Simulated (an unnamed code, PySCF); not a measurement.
# Timings for C5H9P: r²SCAN, PBE0 and more

C5H9P (SMILES C=PC1CCC1) has 15 atoms, and is taken here as neutral and with spin multiplicity 1. An NMR calculation at the PBE0/pcSseg-1 level (154 basis functions) finished in PySCF.

Neighbour distances: C–P 1.66 to 1.87 Å, C–C 1.54 Å, C–H 1.08 to 1.09 Å. Single points, computed with the unnamed code. Hardware for each run: 4 threads of an Arm Neoverse V1.
- r²SCAN-D4 (def2-SVP, 133 functions; no search from other starts): 2.0 s; energy −536.83571 hartree
- HF (STO-3G, 43 functions): 0.18 s; energy −529.12186 hartree

No cost ratio is given, since the runs differ in settings.

Another geometry was used too. Neighbour distances: C–P 1.66 to 1.87 Å, C–C 1.53 to 1.54 Å, C–H 1.08 to 1.09 Å. NMR calculation with field gradients, run with PySCF 2.14.0 (with in-house routines). Settings: pcSseg-1 (154 functions); density fitting; PBE0. Result: mean C shielding 126.1 ppm, mean H shielding 27.95 ppm, HOMO–LUMO gap 5.68 eV.

The r²SCAN-D4/def2-SVP run was launched with `dft run input.yaml --threads 4 --pin off --max-ram 7830MiB --events-out events.jsonl --progress --plain --runs-dir runs`.

Each time is the wall time of a single run on a host shared with other jobs, which makes it rough. The unnamed code was a development build of December 2026, and later builds may differ in speed. Unless noted, its times include a search for a lower state from other starts. Results belong to these settings; their convergence is not shown here.
